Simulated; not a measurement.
# Timings for TaSiH3: PBE, CCSDT(Q) and more

TaSiH3 has 5 atoms, and is taken here with a charge of +1 and with spin multiplicity 6, which need not be its ground state. A run at the CCSDT(Q)/def2-SVP level (65 basis functions) finished in 2.3 min, on 1 thread of an Arm Neoverse V1. Every run below took under five minutes.

Neighbour distances: Ta–Si 2.53 Å, Ta–H 1.84 Å, Si–H 1.47 to 1.67 Å. Single points, computed with an electronic-structure code. Settings: def2-SVP (65 functions); core potential. Each one ran with 1 thread of an Arm Neoverse V1.

| Method | Energy (hartree) | Correlation energy (hartree) | Wall time | Notes |
| --- | --- | --- | --- | --- |
| PBE | −347.60724 | – | 16 s | unrestricted |
| revPBE | −347.74460 | – | 16 s | unrestricted |
| r²SCAN | −347.74217 | – | 51 s | unrestricted; also forces |
| HF | −346.57607 | – | 3.1 s | unrestricted |
| B3LYP | −347.76575 | – | 7.0 s | unrestricted |
| PBE0 | −347.59846 | – | 7.5 s | unrestricted; also forces |
| ωB97M-V | −347.59933 | – | 39 s | unrestricted; also forces |
| B2PLYP | −347.39623 | – | 8.5 s | 9 frozen orbitals; unrestricted |
| RPA@PBE | −346.88946 | −0.34438 | 22 s | 9 frozen orbitals; unrestricted |
| SC-NEVPT2(11,11) | −346.71532 | – | 43 s | frozen core; restricted open-shell |
| CCSD | −346.75803 | −0.18196 | 19 s | 9 frozen orbitals; unrestricted |
| CCSD(T) | −346.76070 | −0.19129 | 33 s | 9 frozen orbitals; restricted open-shell; also forces |
| CCSDT(Q) | −346.76545 | −0.18937 | 2.3 min | 9 frozen orbitals; unrestricted |

No ratio to PBE is drawn for the higher levels, because of different settings or searches for a lower state.

The CCSDT(Q) run was launched with `dft run in.yaml --threads 1 --pin off --events-out ev --progress --plain --max-ram 2393MiB`.

Each time is the wall time of a single run on a host shared with other jobs, which makes it rough. The program was a development build of December 2026, and later builds may differ in speed. Unless noted, its times include a search for a lower state from other starts. Results belong to these settings; their convergence is not shown here.
